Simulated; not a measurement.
# CH9NSiSn: results and run times by method

CH9NSiSn (SMILES [CH3][SnH2][SiH2]N) has 13 atoms, and is taken here as neutral and with spin multiplicity 1. A run at the CCSD(T)/def2-TZVPP level (280 basis functions) took 6.3 min, on 4 threads of an Arm Neoverse V1. Every run below took under ten minutes.

Neighbour distances include: Sn–Si 2.58 Å, Sn–C 2.15 Å, Si–N 1.73 Å, Sn–H 1.72 Å. Single points, computed with an electronic-structure code. Settings: core potential. Hardware for each run: 4 threads of an Arm Neoverse V1.

| Method | Basis | Energy (hartree) | Correlation energy (hartree) | HOMO–LUMO gap (eV) | Dipole (D) | Wall time | Notes |
| --- | --- | --- | --- | --- | --- | --- | --- |
| PBE-D4 | def2-TZVPP (280 functions) | −601.84545 | – | 4.54 | 1.76 | 3.4 s | also forces |
| r²SCAN-D4 | def2-TZVPP (280 functions) | −602.12544 | – | 5.15 | 1.76 | 7.0 s | also forces |
| B3LYP-D4 | def2-TZVPP (280 functions) | −602.24952 | – | 6.04 | 1.68 | 7.0 s | also forces |
| PBE0-D4 | def2-TZVPP (280 functions) | −601.90140 | – | 6.45 | – | 4.4 s |  |
| ωB97X-V | def2-TZVPP (280 functions) | −602.03678 | – | 10.51 | – | 12 s |  |
| B2PLYP | def2-TZVPP (280 functions) | −601.70743 | – | – | – | 8.5 s | 11 frozen orbitals |
| MP2 | def2-QZVPP (536 functions) | −601.03201 | −1.11152 | – | – | 30 s | 11 frozen orbitals |
| CCSD(T) | def2-TZVPP (280 functions) | −600.84203 | −0.93743 | – | – | 6.3 min | 11 frozen orbitals |

With matching settings and hardware, r²SCAN-D4/def2-TZVPP took about 2.1 times as long as PBE-D4/def2-TZVPP, and B3LYP-D4/def2-TZVPP about 2.1 times. No ratio to PBE-D4/def2-TZVPP is drawn for the other higher levels, since the runs differ in settings.

The CCSD(T)/def2-TZVPP run was launched with `dft run in.yaml --threads 4 --pin off --events-out ev --progress --plain --max-ram 10444MiB`.

Each time is the wall time of a single run on a host shared with other jobs, which makes it rough. The times of the program are those of a development build of December 2026. Unless noted, its times include a search for a lower state from other starts. Results belong to these settings; their convergence is not shown here.
